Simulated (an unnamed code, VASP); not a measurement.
# GeS at 2 levels of theory: results, times and hardware

The system is a crystal of composition GeS. A run at the r²SCAN level (4 atoms, 12×12×4 k mesh) finished in 15 s in the unnamed code, on 1 thread of an Intel Xeon 6975P-C (Granite Rapids), building on an earlier run.

Cell: 4 atoms, space group P-6m2, edges of 3.476, 3.476 and 10.333 Å, angles of 90°, 90° and 120°, 27.03 Å³ per atom. Single points with analysis of states, run with the unnamed code. Settings: a 12×12×4 k mesh; no spin polarisation; started from an earlier run. Each one ran with 1 thread of an Intel Xeon 6975P-C (Granite Rapids).

| Method | Basis | Gap (eV) | Wall time |
| --- | --- | --- | --- |
| PBE-D3(BJ) | PAW, 420 eV | 1.29 | 6.9 s |
| r²SCAN | PAW, 500 eV | 1.54 | 15 s |

No cost ratio is given, since the runs differ in settings.

Starting cell: 2 atoms, space group P-6m2, edges of 2.933, 2.933 and 2.968 Å, angles of 90°, 90° and 120°, 11.06 Å³ per atom. Relaxation of cell and atoms, computed with VASP 6.6.1. Settings: plane waves to 600 eV with PAW (Ge_d, S); a 9×9×6 k mesh; no spin polarisation; r²SCAN. Result: relaxed volume 19.82 Å³/atom, no gap.

The r²SCAN (unnamed code) run was launched with `dft run input.yaml --threads 1 --pin off --max-ram 2048MiB --backend cpu --events-out ev --progress --plain --runs-dir out`.

Times are wall-clock times, each measured once on a host shared with other jobs, which makes it rough. The times of the unnamed code are those of a development build of December 2026. Gaps are read on the k mesh, which can miss the band edges. Results belong to these settings; their convergence is not shown here.
